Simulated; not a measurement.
CH5N2 at 2 levels of theory: results, times and hardware

CH5N2 (SMILES [H+].[NH-][CH-]N) has 8 atoms, and is taken here with a charge of −1 and with spin multiplicity 1. A run at the r²SCAN-D4/def2-SVPD level (100 basis functions) took 1.4 s, on 2 threads of an Arm Neoverse V1. Every run below took under ten seconds.

Neighbour distances: C–N 1.28 to 1.33 Å, N–H 1.01 to 1.08 Å, C–H 1.10 Å. No bond of normal length joins CH4N2 and H, which come within 1.42 Å. Single points, computed with an electronic-structure code. Each run used 2 threads of an Arm Neoverse V1.

Method     Basis                      Energy (hartree)  Wall time  Notes
r²SCAN-D4  def2-SVPD (100 functions)  −150.37071        1.4 s      no search from other starts
HF         STO-3G (20 functions)      −147.41233        0.08 s

No cost ratio is given, since the runs differ in settings.

The r²SCAN-D4/def2-SVPD run was launched with:
    dft run input.yaml --threads 2 --pin off --max-ram 4350MiB --events-out events.jsonl --progress --plain --runs-dir runs

Each time is the wall time of a single run on a shared host, where other jobs can slow it. The program was a development build of December 2026, and later builds may differ in speed. Unless noted, its times include a search for a lower state from other starts. The results hold for the settings shown, and need not be converged.
